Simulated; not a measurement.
# Timings for CH2BClFO: PBE, CCSD(T) and more

CH2BClFO has 7 atoms, and is taken here as neutral and with spin multiplicity 2. A run at the CCSD(T)/def2-SVP level (84 basis functions) took 30 s, on 1 thread of an Arm Neoverse V2.

Neighbour distances include: B–Cl 1.76 Å, C–F 1.32 Å, C–O 1.32 Å, B–O 1.43 Å. Single points, run with an electronic-structure code. Settings: def2-SVP (84 functions); unrestricted. Each run used 1 thread of an Arm Neoverse V2.

| Method | Energy (hartree) | Correlation energy (hartree) | Wall time | Notes |
| --- | --- | --- | --- | --- |
| PBE | −698.64894 | – | 3.6 s |  |
| HF | −697.18591 | – | 1.1 s |  |
| B3LYP | −699.10953 | – | 4.2 s |  |
| ωB97M-V | −698.99793 | – | 20 s |  |
| MP2 | −697.88473 | −0.69882 | 1.4 s | 9 frozen orbitals |
| CCSD(T) | −697.93824 | −0.75233 | 30 s | 9 frozen orbitals |

No ratio to PBE is drawn for the higher levels, because of different settings or searches for a lower state. MP2 gives 93 % of the correlation energy of CCSD(T).

The CCSD(T) run was launched with `dft run job.yaml --threads 1 --pin off --max-ram 3480MiB --events-out events.jsonl --progress --plain --runs-dir runs`.

Each time is the wall time of a single run on a host shared with other jobs, which makes it rough. The program was a development build of December 2026, and later builds may differ in speed. Unless noted, its times include a search for a lower state from other starts. The results hold for the settings shown, and need not be converged.
